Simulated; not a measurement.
InAlSiH4 at 2 levels of theory: results, times and hardware

InAlSiH4 has 7 atoms, and is taken here as neutral and with spin multiplicity 1. A run at the r²SCAN-D4/def2-SVP level (82 basis functions) needed 1.9 s, on 1 thread of an Intel Xeon 6975P-C (Granite Rapids).

Neighbour distances include: In–Si 2.89 Å, In–Al 3.12 Å, Al–Si 2.42 Å, Si–H 1.51 Å. Single points, computed with an electronic-structure code. Each one ran with 1 thread of an Intel Xeon 6975P-C (Granite Rapids).

Method     Basis                    Energy (hartree)  HOMO–LUMO gap (eV)  Wall time  Notes
r²SCAN-D4  def2-SVP (82 functions)  −724.23172        0.82                1.9 s      no search from other starts; core potential
HF         STO-3G (49 functions)    −6209.63795       –                   0.58 s

No cost ratio is given, since the runs differ in settings.

The r²SCAN-D4/def2-SVP run was launched with:
    dft run input.yaml --threads 1 --pin off --max-ram 2610MiB --events-out events.jsonl --progress --plain --runs-dir runs

Each time is the wall time of a single run on a shared host, where other jobs can slow it. The program was a development build of December 2026, and later builds may differ in speed. Unless noted, its times include a search for a lower state from other starts. The results hold for the settings shown, and need not be converged.
